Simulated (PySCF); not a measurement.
# C7H11N at 2 levels of theory: results, times and hardware

C7H11N (SMILES C#CC1CCCCN1) has 19 atoms, and is taken here as neutral and with spin multiplicity 1. A TDDFT calculation at the PBE0/def2-SVPD level (248 basis functions) took 46 s in PySCF, on 1 thread of an Arm Neoverse V1.

Neighbour distances: C–N 1.45 to 1.46 Å, C–C 1.20 to 1.54 Å, N–H 1.02 Å, C–H 1.05 to 1.10 Å. TDDFT calculations with polarisability, run with PySCF 2.14.0 (with in-house routines). Settings: def2-SVPD (248 functions); density fitting. Each one ran with 1 thread of an Arm Neoverse V1.
- PBE0 (6 singlets and 2 triplets): 46 s; lowest singlet excitation 6.13 eV, HOMO–LUMO gap 7.40 eV
- X3LYP (3 singlets): 40 s; lowest singlet excitation 5.87 eV, HOMO–LUMO gap 6.94 eV

No cost ratio is given, since the runs differ in settings.

Times are wall-clock times, each measured once on a shared host, where other jobs can slow it. Results belong to these settings; their convergence is not shown here.
